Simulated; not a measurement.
# Be2TeSe4 at 2 levels of theory: results, times and hardware

The system is a crystal of composition Be2TeSe4. A relaxation of cell and atoms at the r²SCAN+rVV10 level (7 atoms, 6×6×4 k mesh) finished in 1.7 min, on 4 threads of an Arm Neoverse V2. Every run below took under five minutes.

Starting cell: 7 atoms, space group C2/m, edges of 6.530, 6.530 and 6.294 Å, angles of 101.1°, 101.1° and 34.6°, 21.31 Å³ per atom. Relaxation of cell and atoms, computed with an electronic-structure code. Settings: plane waves to 500 eV with PAW; a 6×6×4 k mesh; no spin polarisation. r²SCAN+rVV10 took 1.7 min on 4 threads of an Arm Neoverse V2. Result: relaxed volume 21.86 Å³/atom, gap 0.58 eV.

Starting cell: 7 atoms, space group P1, edges of 6.526, 6.535 and 6.344 Å, angles of 102.2°, 102.2° and 34.3°, 21.26 Å³ per atom. Relaxation of cell and atoms, computed with an electronic-structure code. Settings: plane waves to 420 eV with PAW; a 6×6×4 k mesh; no spin polarisation. PBEsol took 79 s on 4 threads of an Arm Neoverse V2. Result: relaxed volume 21.30 Å³/atom, gap 0.23 eV.

The r²SCAN+rVV10 run was launched with `dft run input.yaml --threads 4 --pin off --max-ram 4608MiB --backend cpu --events-out ev --progress --plain --runs-dir out`.

Each time is the wall time of a single run on a shared host, where other jobs can slow it. The program was a development build of December 2026, and later builds may differ in speed. Gaps are read on the k mesh, which can miss the band edges. Results belong to these settings; their convergence is not shown here.
